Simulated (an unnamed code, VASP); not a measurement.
# How long does r²SCAN take for RbPbP?

The system is a crystal of composition RbPbP. A relaxation of cell and atoms at the r²SCAN+rVV10 level (6 atoms, 6×6×2 k mesh) needed 46 min in VASP, with 1 MPI rank on an Intel Xeon.

Starting cell: 6 atoms, space group P6_3/mmc, edges of 4.803, 4.803 and 10.357 Å, angles of 90°, 90° and 120°, 34.49 Å³ per atom. Relaxation of cell and atoms, computed with VASP 6.6.1. Settings: plane waves to 550 eV with PAW (P, Pb_d, Rb_sv); a 6×6×2 k mesh; no spin polarisation. r²SCAN+rVV10 took 46 min with 1 MPI rank on an Intel Xeon. Result: relaxed volume 34.66 Å³/atom, no gap.

The time of r²SCAN+rVV10 includes a first relaxation with PBE, which took 8.7 min.

Starting cell: 6 atoms, space group P6_3/mmc, edges of 4.765, 4.765 and 12.139 Å, angles of 90°, 90° and 120°, 39.79 Å³ per atom. Relaxation of cell and atoms, computed with the unnamed code. Settings: plane waves to 420 eV with PAW; a 6×6×2 k mesh; no spin polarisation; PBEsol. Result: relaxed volume 34.49 Å³/atom, no gap.

Each step of the r²SCAN+rVV10 run was launched with `mpirun -np 1 vasp_std > vasp.out`.

Each time is the wall time of a single run on a shared host, where other jobs can slow it. The unnamed code was a development build of December 2026. The results hold for the settings shown, and need not be converged.
